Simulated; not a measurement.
# C2B3: results and run times by method

C2B3 has 5 atoms, and is taken here with a charge of +1 and with spin multiplicity 3, which need not be its ground state. A run at the PBE0-D4/def2-TZVP level (155 basis functions) finished in 1.6 s, on 4 threads of an Arm Neoverse V2. Every run below took under ten seconds.

Neighbour distances: B–C 1.42 to 1.65 Å, B–B 1.65 to 1.68 Å. Single points, computed with an electronic-structure code. Settings: def2-TZVP (155 functions); unrestricted; no search from other starts. Each one ran with 4 threads of an Arm Neoverse V2.

| Method | Energy (hartree) | Wall time | Notes |
| --- | --- | --- | --- |
| PBE-D4 | −149.97752 | 1.2 s | started from an earlier run |
| r²SCAN-D4 | −150.10187 | 2.6 s | started from an earlier run |
| PBE0-D4 | −149.98533 | 1.6 s |  |

No ratio to PBE-D4 is drawn for r²SCAN-D4 or PBE0-D4, because of different settings or a start from an earlier run. ⟨S²⟩ of the unrestricted determinant reaches 2.35, against 2.00 for a pure spin state.

The PBE0-D4 run was launched with `dft run in.yaml --threads 4 --pin off --events-out ev --progress --plain --max-ram 3916MiB`.

Times are wall-clock times, each measured once on a host shared with other jobs, which makes it rough. The program was a development build of December 2026, and later builds may differ in speed. The results hold for the settings shown, and need not be converged.
